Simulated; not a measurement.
# YNiGe3: results and run times by method

The system is a crystal of composition YNiGe3. A relaxation of cell and atoms at the r²SCAN level (10 atoms, 10×10×10 k mesh) took 33 min, on 2 threads of an Intel Xeon at 2.5 GHz (Skylake/Cascade Lake).

Starting cell: 10 atoms, space group Cmmm, edges of 10.945, 10.945 and 4.088 Å, angles of 90°, 90° and 158.6°, 17.88 Å³ per atom. Relaxations of cell and atoms, computed with an electronic-structure code. Settings: no spin polarisation.
- PBE (plane waves to 420 eV with PAW; 10×10×10 mesh): 5.4 min on 4 threads of an Arm Neoverse V2; relaxed volume 18.31 Å³/atom, no gap
- PBEsol (plane waves to 420 eV with PAW; 12×12×12 mesh): 4.6 min on 4 threads of an Intel Xeon 6975P-C (Granite Rapids); relaxed volume 17.52 Å³/atom, no gap
- r²SCAN (plane waves to 500 eV with PAW; 10×10×10 mesh; also fields on a grid): 33 min on 2 threads of an Intel Xeon at 2.5 GHz (Skylake/Cascade Lake); relaxed volume 17.86 Å³/atom, no gap

No ratio to PBE is drawn for r²SCAN, since the runs differ in hardware and settings.

The r²SCAN run was launched with `dft run input.yaml --threads 2 --pin off --max-ram 5120MiB --backend cpu --events-out ev --progress --plain --runs-dir out`.

Each time is the wall time of a single run on a host shared with other jobs, which makes it rough. The program was a development build of December 2026, and later builds may differ in speed. Results belong to these settings; their convergence is not shown here.
